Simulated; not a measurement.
# Timings for C2H2Al2F: HF and r²SCAN

C2H2Al2F has 7 atoms, and is taken here as neutral and with spin multiplicity 2. A run at the r²SCAN-D4/def2-SVP level (88 basis functions) took 3.3 s, on 2 threads of an Intel Xeon at 2.7 GHz. Every run below took under ten seconds.

Neighbour distances include: Al–Al 2.55 Å, Al–F 1.66 Å, Al–C 1.99 to 2.39 Å, C–C 1.25 Å. Single points, run with an electronic-structure code. Settings: unrestricted. Each run used 2 threads of an Intel Xeon at 2.7 GHz.

| Method | Basis | Energy (hartree) | Wall time | Notes |
| --- | --- | --- | --- | --- |
| r²SCAN-D4 | def2-SVP (88 functions) | −661.62012 | 3.3 s | no search from other starts |
| HF | STO-3G (35 functions) | −651.89936 | 0.77 s |  |

No ratio is drawn from the two times, since the runs differ in settings. ⟨S²⟩ of the unrestricted determinant reaches 1.34, against 0.75 for a pure spin state.

The r²SCAN-D4/def2-SVP run was launched with `dft run input.yaml --threads 2 --pin off --max-ram 4350MiB --events-out events.jsonl --progress --plain --runs-dir runs`.

Times are wall-clock times, each measured once on a shared host, where other jobs can slow it. The times of the program are those of a development build of December 2026. Unless noted, its times include a search for a lower state from other starts. Results belong to these settings; their convergence is not shown here.
